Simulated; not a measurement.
# The cost of calculations on CH2BeO

CH2BeO has 5 atoms, and is taken here as neutral and with spin multiplicity 1. A run at the r²SCAN-D4/def2-SVP level (47 basis functions) needed 2.3 s, on 1 thread of an Intel Xeon at 2.5 GHz (Skylake/Cascade Lake).

Neighbour distances: C–O 1.30 Å, Be–O 1.40 Å, C–H 1.08 Å. Single points, computed with an electronic-structure code. Each one ran with 1 thread of an Intel Xeon at 2.5 GHz (Skylake/Cascade Lake).

| Method | Basis | Energy (hartree) | Wall time | Notes |
| --- | --- | --- | --- | --- |
| r²SCAN-D4 | def2-SVP (47 functions) | −128.98183 | 2.3 s | no search from other starts |
| HF | STO-3G (17 functions) | −126.67993 | 0.25 s |  |

No ratio is drawn from the two times, since the runs differ in settings.

The r²SCAN-D4/def2-SVP run was launched with `dft run input.yaml --threads 1 --pin off --max-ram 2610MiB --events-out events.jsonl --progress --plain --runs-dir runs`.

Each time is the wall time of a single run on a shared host, where other jobs can slow it. The times of the program are those of a development build of December 2026. Unless noted, its times include a search for a lower state from other starts. Results belong to these settings; their convergence is not shown here.
